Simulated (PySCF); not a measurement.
# Timings for C4H9O: M06-2X and PBE0

C4H9O has 14 atoms, and is taken here as neutral and with spin multiplicity 2. A run at the PBE0-D3(BJ)/ma-def2-TZVP level (229 basis functions) finished in 32 s in PySCF, on 1 thread of an Arm Neoverse N1.

Neighbour distances: C–O 1.45 Å, C–C 1.50 to 1.53 Å, O–H 0.98 Å, C–H 1.10 to 1.15 Å. Single point, computed with PySCF 2.14.0 (with in-house routines). Settings: ma-def2-TZVP (229 functions); unrestricted; density fitting. PBE0-D3(BJ) took 32 s on 1 thread of an Arm Neoverse N1. Result: energy −232.79999 hartree, dipole 2.36 D.

Another geometry was used too. Neighbour distances: C–O 1.37 Å, C–C 1.48 to 1.55 Å, O–H 0.96 Å, C–H 1.07 to 1.10 Å. Single point, computed with PySCF 2.14.0 (with in-house routines). Settings: def2-TZVP (209 functions); unrestricted; density fitting. M06-2X took 46 s on 1 thread of an Arm Neoverse V1. Result: energy −232.98176 hartree, dipole 1.73 D.

Times are wall-clock times, each measured once on a shared host, where other jobs can slow it. Results belong to these settings; their convergence is not shown here.
